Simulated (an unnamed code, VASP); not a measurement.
# What PBE and G₀W₀@PBE cost for Mg2Si

The system is a crystal of composition Mg2Si. A run at the G₀W₀@PBE level (3 atoms, 6×6×6 k mesh) needed 84 s in the unnamed code, on one NVIDIA H100 GPU and 4 threads of an AMD EPYC 7R13 (Zen 3).

Cell: 3 atoms, space group Fm-3m, edges of 4.482 Å, angles of 60°, 21.22 Å³ per atom. Single points, run with the unnamed code. Settings: no spin polarisation.

| Method | Basis | k mesh | Gap (eV) | Pressure (GPa) | Correlation energy (eV/atom) | Wall time | Hardware | Notes |
| --- | --- | --- | --- | --- | --- | --- | --- | --- |
| PBE | PAW, 420 eV | 6×6×6 | 0.20 | 0.7 | – | 0.35 s | 4 threads, Arm Neoverse V2 | also forces and stress |
| r²SCAN | PAW, 500 eV | 6×6×6 | 0.44 | 0.0 | – | 1.1 s | 4 threads, Arm Neoverse V1 | also forces and stress |
| HF | PAW, 420 eV | 6×6×6 | 4.89 | 3.0 | – | 39 s | 2 threads, Intel Xeon Platinum 8488C (Sapphire Rapids) | also forces, stress, bands on a path and fields on a grid |
| HSE06 | PAW, 420 eV | 6×6×6 | 0.56 | 0.0 | – | 37 s | 2 threads, Intel Xeon Platinum 8488C (Sapphire Rapids) | also forces, stress, bands on a path and fields on a grid |
| PBE0 | PAW, 420 eV | 6×6×6 | 1.17 | −0.1 | – | 37 s | 2 threads, Intel Xeon Platinum 8488C (Sapphire Rapids) | also forces, stress, bands on a path and fields on a grid |
| RPA@PBE | norm-conserving potentials, 1143 eV | 4×4×4 | – | – | −9.093 | 3.3 min | 1 × NVIDIA H100 + 2 threads, AMD EPYC 7R13 (Zen 3) | response to 264 eV, extrapolated |
| G₀W₀@PBE | PAW, 420 eV | 6×6×6 | 0.59 | – | – | 84 s | 1 × NVIDIA H100 + 4 threads, AMD EPYC 7R13 (Zen 3) | 866 empty bands; screening to 300 eV; contour deformation |
| G₀W₀@PBE0 | PAW, 420 eV | 6×6×6 | 0.90 | – | – | 2.2 min | 1 × NVIDIA H100 + 4 threads, AMD EPYC 7R13 (Zen 3) | 471 empty bands; screening to 220 eV; contour deformation |
| G₀W₀@r²SCAN | PAW, 500 eV | 6×6×6 | 0.70 | – | – | 85 s | 1 × NVIDIA H100 + 4 threads, AMD EPYC 7R13 (Zen 3) | 471 empty bands; screening to 220 eV; contour deformation |

On like hardware and at like settings, PBE0 took about as long as HF. No ratio to HF is drawn for some of the others, since the runs differ in hardware and settings. From PBE to HSE06 the gap goes from 0.20 to 0.56 eV. The 0.59 eV of G₀W₀@PBE is a quasiparticle gap; its starting point has 0.20 eV.

Starting cell: 3 atoms, space group Fm-3m, edges of 4.483 Å, angles of 60°, 21.23 Å³ per atom. Relaxations of cell and atoms, run with VASP 6.6.1. Settings: plane waves to 600 eV with PAW (Mg, Si); a 10×10×10 k mesh; no spin polarisation. Each run used 1 MPI rank on an Intel Xeon 6975P-C (Granite Rapids).

| Method | Relaxed volume (Å³/atom) | Gap (eV) |
| --- | --- | --- |
| PBE-D3(BJ) | 20.53 | 0.16 |
| r²SCAN | 21.11 | 0.44 |

The cell relaxes to 21.11 Å³ per atom with r²SCAN, against 20.53 with PBE-D3(BJ).

Starting cell: 3 atoms, space group Fm-3m, edges of 4.490 Å, angles of 60°, 21.34 Å³ per atom. Relaxations of cell and atoms, computed with VASP 6.6.1. Settings: plane waves to 600 eV with PAW (Mg, Si); no spin polarisation.

| Method | k mesh | Relaxed volume (Å³/atom) | Gap (eV) | Hardware |
| --- | --- | --- | --- | --- |
| PBEsol | 10×10×10 | 21.08 | 0.11 | 1 MPI rank, Intel Xeon Platinum 8259CL (Cascade Lake) |
| HSE06 | 6×6×6 | 21.13 | 0.56 | 1 × NVIDIA H100 + 1 MPI rank, AMD EPYC 7R13 (Zen 3) |

Each step of the HSE06 (VASP) run was launched with `mpirun -np 1 vasp_std > vasp.out`.

Each time is the wall time of a single run on a host shared with other jobs, which makes it rough. Other jobs may have used the GPU too. The times of the unnamed code are those of a development build of December 2026. Gaps are read on the k mesh, which can miss the band edges. The results hold for the settings shown, and need not be converged.
